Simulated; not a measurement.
# How long does HSE06 take for Sn15GeC16?

The system is a periodic cell of composition Sn15GeC16. A run at the HSE06 level (64 atoms, 1×1×1 k mesh) needed 4.7 min, on 7 threads of an Arm Neoverse V2. Every run below took under five minutes.

Cell: 64 atoms, space group P-4m2, edges of 10.010 Å, angles of 90°, 15.67 Å³ per atom. Single point with forces, populations and analysis of states, run with an electronic-structure code. Settings: plane waves to 420 eV with PAW; a 1×1×1 k mesh; no spin polarisation. HSE06 took 4.7 min on 7 threads of an Arm Neoverse V2. Result: gap 1.76 eV, largest force 0.071 eV/Å.

Starting cell: 64 atoms, edges of 10.012 Å, angles of 90°, 15.68 Å³ per atom. Relaxation of the atoms and part of the cell, run with an electronic-structure code. Further output: populations. Settings: plane waves to 420 eV with PAW; a 1×1×1 shifted k mesh; no spin polarisation; symmetry off. PBEsol took 89 s on 7 threads of an Arm Neoverse V2. Result: relaxed volume 15.67 Å³/atom, gap 1.99 eV.

The HSE06 run was launched with `dft run in.yaml --threads 7 --pin off --max-ram 13300MiB --runs-dir r --events-out ev --progress --plain`.

Times are wall-clock times, each measured once on a shared host, where other jobs can slow it. The program was a development build of December 2026, and later builds may differ in speed. Gaps are read on the k mesh, which can miss the band edges. The results hold for the settings shown, and need not be converged.
